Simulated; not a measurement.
# What HF and r²SCAN cost for CH2BLiMg

CH2BLiMg (SMILES [MgH][B]1[Li-][CH+]1) has 6 atoms, and is taken here as neutral and with spin multiplicity 1. A run at the r²SCAN-D4/def2-SVP level (65 basis functions) needed 4.5 s, on 1 thread of an Intel Xeon at 2.5 GHz (Skylake/Cascade Lake). Every run below took under ten seconds.

Neighbour distances include: Mg–B 2.05 Å, B–C 1.35 Å, Li–C 2.02 Å, Li–B 2.08 Å. Single points, run with an electronic-structure code. Each one ran with 1 thread of an Intel Xeon at 2.5 GHz (Skylake/Cascade Lake).

| Method | Basis | Energy (hartree) | Wall time | Notes |
| --- | --- | --- | --- | --- |
| r²SCAN-D4 | def2-SVP (65 functions) | −271.47383 | 4.5 s | no search from other starts |
| HF | STO-3G (26 functions) | −267.27090 | 0.71 s |  |

No cost ratio is given, since the runs differ in settings.

The r²SCAN-D4/def2-SVP run was launched with `dft run input.yaml --threads 1 --pin off --max-ram 2610MiB --events-out events.jsonl --progress --plain --runs-dir runs`.

Times are wall-clock times, each measured once on a host shared with other jobs, which makes it rough. The program was a development build of December 2026, and later builds may differ in speed. Unless noted, its times include a search for a lower state from other starts. Results belong to these settings; their convergence is not shown here.
